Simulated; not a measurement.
# Timings for TiMoSi4: PBE and r²SCAN

The system is a crystal of composition TiMoSi4. A run at the r²SCAN level (6 atoms, 10×10×8 k mesh) needed 25 s, on 4 threads of an Intel Xeon 6975P-C (Granite Rapids). Every run below took under a minute.

Cell: 6 atoms, space group Cmmm, edges of 4.617, 4.617 and 4.543 Å, angles of 90°, 90° and 120.6°, 13.89 Å³ per atom. Single points with forces and stress, run with an electronic-structure code. Settings: no spin polarisation. Each run used 4 threads of an Intel Xeon 6975P-C (Granite Rapids).
- PBE (plane waves to 420 eV with PAW; 4×4×4 mesh): 0.57 s; no gap, pressure −0.1 GPa, largest force 0.087 eV/Å
- r²SCAN (plane waves to 500 eV with PAW; 10×10×8 mesh; also bands on a path, DOS, Bader charges, populations and fields on a grid): 25 s; no gap, pressure −3.0 GPa, largest force 0.016 eV/Å

No ratio is drawn from the two times, since the runs differ in settings.

The r²SCAN run was launched with `dft run input.yaml --threads 4 --pin off --max-ram 8192MiB --backend cpu --events-out ev --progress --plain --runs-dir out`.

Each time is the wall time of a single run on a host shared with other jobs, which makes it rough. The program was a development build of December 2026, and later builds may differ in speed. The results hold for the settings shown, and need not be converged.
